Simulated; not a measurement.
How long does RPA@PBE take for Os7?

Os7 has 7 atoms, and is taken here with a charge of +1 and with spin multiplicity 8, which need not be its ground state. A run at the RPA@PBE/def2-TZVP level (280 basis functions) finished in 66 s, on 4 threads of an Arm Neoverse V2, building on an earlier run. Every run below took under five minutes.

Neighbour distances: Os–Os 2.44 to 2.75 Å. Single points, computed with an electronic-structure code. Settings: def2-TZVP (280 functions); unrestricted; no search from other starts; core potential; started from an earlier run. Each one ran with 4 threads of an Arm Neoverse V2.

Method      Energy (hartree)  Correlation energy (hartree)  Wall time  Notes
PBE-D4      −635.05894        –                             31 s       also forces
r²SCAN-D4   −634.94594        –                             2.9 min
HF          −628.57080        –                             92 s
B3LYP-D4    −634.75575        –                             2.0 min
PBE0-D4     −634.47808        –                             89 s
r²SCANh-D4  −634.70707        –                             2.0 min
MP2         −631.59876        −3.02796                      1.9 min    no frozen orbitals
RPA@PBE     −632.46623        −4.49373                      66 s       no frozen orbitals

No ratio to PBE-D4 is drawn for the higher levels, since the runs differ in settings. ⟨S²⟩ of the unrestricted determinant reaches 22.63, against 15.75 for a pure spin state.

The RPA@PBE run was launched with:
    dft run in.yaml --threads 4 --pin off --events-out ev --progress --plain --max-ram 4787MiB

Each time is the wall time of a single run on a host shared with other jobs, which makes it rough. The program was a development build of December 2026, and later builds may differ in speed. Results belong to these settings; their convergence is not shown here.
